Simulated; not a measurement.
# LiGa27As27 at 3 levels of theory: results, times and hardware

The system is a supercell of composition LiGa27As27 with a charge of +1 per cell. A run at the HSE06 level (55 atoms, 1×1×1 shifted k mesh) took 29 s, on one NVIDIA H100 GPU and 4 threads of an AMD EPYC 7R13 (Zen 3). Every run below took under a minute.

Cell: 55 atoms, edges of 12.017 Å, angles of 60°, 22.31 Å³ per atom. Single points with forces, run with an electronic-structure code. Settings: no spin polarisation. Each one ran with one NVIDIA H100 GPU and 4 threads of an AMD EPYC 7R13 (Zen 3).
- PBE (plane waves to 420 eV with PAW (an earlier set); 2×2×2 shifted mesh): 6.2 s; gap 1.13 eV, largest force 0.058 eV/Å
- r²SCAN (plane waves to 500 eV with PAW (an earlier set); 1×1×1 shifted mesh): 6.1 s; gap 1.50 eV, largest force 0.088 eV/Å
- HSE06 (plane waves to 420 eV with PAW (an earlier set); 1×1×1 shifted mesh): 29 s; largest force 0.061 eV/Å

No ratio to PBE is drawn for r²SCAN or HSE06, since the runs differ in settings. At one k point in this cell, the results of HSE06 may be off.

Each time is the wall time of a single run on a host shared with other jobs, which makes it rough. Other jobs may have used the GPU too. The times of the program are those of a development build of December 2026. Gaps lie between the cell's highest filled and lowest empty level on the k mesh. The results hold for the settings shown, and need not be converged.
